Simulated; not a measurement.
# What PBEsol and r²SCAN cost for In32NO48

The system is a supercell of composition In32NO48 with a charge of −1 per cell. A run at the r²SCAN level (81 atoms, 1×1×1 shifted k mesh) took 6.5 s, on one NVIDIA GB200 GPU and 8 threads of an Arm Neoverse V2.

Cell: 81 atoms, edges of 10.161 Å, angles of 90°, 12.95 Å³ per atom. Single point with forces, populations and analysis of states, computed with an electronic-structure code. Settings: plane waves to 500 eV with PAW; a 1×1×1 shifted k mesh; spin-polarised; symmetry off. r²SCAN took 6.5 s on one NVIDIA GB200 GPU and 8 threads of an Arm Neoverse V2. Result: gap 1.32 eV, largest force 0.150 eV/Å, net moment 2.00 μB.

Starting cell: 81 atoms, edges of 10.161 Å, angles of 90°, 12.95 Å³ per atom. Its atoms' positions may differ from those above. Relaxation of the atoms, run with an electronic-structure code. Further output: populations. Settings: plane waves to 420 eV with PAW; a 1×1×1 shifted k mesh; no spin polarisation; symmetry off. PBEsol took 26 s on one NVIDIA GB300 GPU and 8 threads of an Arm Neoverse V2. Result: gap 0.51 eV.

The r²SCAN run was launched with `dft run in.yaml --threads 8 --pin off --max-ram 118750MiB --runs-dir r --events-out ev --progress --plain --backend cuda --devices 0, --max-vram 170GiB`.

Times are wall-clock times, each measured once on a host shared with other jobs, which makes it rough. Other jobs may have used the GPU too. The program was a development build of December 2026, and later builds may differ in speed. With spin, its times can include a search for a lower state. Gaps lie between the cell's highest filled and lowest empty level on the k mesh. The results hold for the settings shown, and need not be converged.
